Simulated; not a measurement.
# Timings for W16NH3: PBE, r²SCAN and more

The system is a slab of composition W16NH3. A run at the r²SCAN level (20 atoms, 5×6×1 k mesh) needed 2.3 min, on 4 threads of an Intel Xeon at 2.5 GHz (Skylake/Cascade Lake). Every run below took under five minutes.

Cell: 20 atoms, edges of 6.320, 5.473 and 23.203 Å, angles of 90°, 90° and 54.7°. Single points with forces, run with an electronic-structure code. Settings: a 5×6×1 k mesh; no spin polarisation.
- PBE (plane waves to 420 eV with PAW): 62 s on 4 threads of an Intel Xeon at 2.5 GHz (Skylake/Cascade Lake); no gap, largest force 0.698 eV/Å
- RPBE (plane waves to 420 eV with PAW): 70 s on 4 threads of an Intel Xeon at 2.5 GHz (Skylake/Cascade Lake); no gap, largest force 0.701 eV/Å
- r²SCAN (plane waves to 500 eV with PAW): 2.3 min on 4 threads of an Intel Xeon at 2.5 GHz (Skylake/Cascade Lake); no gap, largest force 0.721 eV/Å
- r²SCAN (plane waves to 500 eV with PAW): 11 s on one NVIDIA H100 GPU and 2 threads of an AMD EPYC 7R13 (Zen 3); no gap, largest force 0.721 eV/Å

No ratio to PBE is drawn for r²SCAN (CPU) or r²SCAN (GPU), since the runs differ in hardware or settings. The forces show that the atoms are well away from equilibrium.

The r²SCAN (CPU) run was launched with `dft run input.yaml --threads 4 --pin off --max-ram 8192MiB --backend cpu --events-out ev --progress --plain --runs-dir out`.

Each time is the wall time of a single run on a shared host, where other jobs can slow it. Other jobs may have used the GPU too. The program was a development build of December 2026, and later builds may differ in speed. Results belong to these settings; their convergence is not shown here.
